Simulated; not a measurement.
MoNH at 11 levels of theory: results, times and hardware

MoNH has 3 atoms, and is taken here with a charge of +1 and with spin multiplicity 2. A run at the CCSDT(Q)/def2-TZVPP level (101 basis functions) finished in 46 s, on one NVIDIA H100 GPU and 2 threads of an AMD EPYC 7R13 (Zen 3). Every run below took under a minute.

Neighbour distances: Mo–N 1.67 Å, N–H 1.01 Å. Single points, computed with an electronic-structure code. Settings: core potential.

Method    Basis                       Energy (hartree)  Correlation energy (hartree)  Wall time  Hardware                                            Notes
PBE       def2-TZVPP (101 functions)  −123.19245        –                             9.0 s      1 × NVIDIA H100 + 2 threads, AMD EPYC 7R13 (Zen 3)  unrestricted
r²SCAN    def2-TZVPP (101 functions)  −123.23249        –                             9.0 s      1 × NVIDIA H100 + 2 threads, AMD EPYC 7R13 (Zen 3)  unrestricted
HF        def2-TZVPP (101 functions)  −122.28452        –                             23 s       1 thread, AMD EPYC 7R13 (Zen 3)                     unrestricted
B3LYP     def2-TZVPP (101 functions)  −123.24716        –                             2.5 s      1 × NVIDIA H100 + 2 threads, AMD EPYC 7R13 (Zen 3)  unrestricted
PBE0      def2-TZVPP (101 functions)  −123.14776        –                             6.5 s      1 × NVIDIA H100 + 2 threads, AMD EPYC 7R13 (Zen 3)  unrestricted
ωB97M-V   def2-TZVPP (101 functions)  −123.10581        –                             12 s       1 × NVIDIA H100 + 2 threads, AMD EPYC 7R13 (Zen 3)  unrestricted
B2PLYP    def2-TZVPP (101 functions)  −123.01525        –                             11 s       1 × NVIDIA H100 + 2 threads, AMD EPYC 7R13 (Zen 3)  5 frozen orbitals; unrestricted
MP2       def2-SVP (50 functions)     −122.62930        −0.47705                      2.7 s      1 thread, Arm Neoverse V2                           no frozen orbitals; restricted open-shell; density fitting
RPA@PBE   def2-TZVPP (101 functions)  −122.82296        −0.58384                      8.5 s      1 × NVIDIA H100 + 2 threads, AMD EPYC 7R13 (Zen 3)  5 frozen orbitals; unrestricted
CCSD(T)   def2-SVP (50 functions)     −122.52135        −0.32977                      1.5 s      1 thread, Arm Neoverse V2                           5 frozen orbitals; unrestricted; no search from other starts
CCSDT(Q)  def2-TZVPP (101 functions)  −122.65258        −0.40768                      46 s       1 × NVIDIA H100 + 2 threads, AMD EPYC 7R13 (Zen 3)  5 frozen orbitals; restricted open-shell

No ratio to PBE/def2-TZVPP is drawn for the higher levels, because of different hardware or settings or searches for a lower state. ⟨S²⟩ of the unrestricted determinant reaches 2.36, against 0.75 for a pure spin state. The T1 diagnostic reaches 0.089, so coupled cluster is less dependable here than usual.

The CCSDT(Q)/def2-TZVPP run was launched with:
    dft run in.yaml --threads 2 --pin off --events-out ev --progress --plain --max-ram 24576MiB --backend cuda --devices 0, --max-vram 18GiB

Times are wall-clock times, each measured once on a shared host, where other jobs can slow it. Other jobs may have used the GPU too. The program was a development build of December 2026, and later builds may differ in speed. Unless noted, its times include a search for a lower state from other starts. The results hold for the settings shown, and need not be converged.
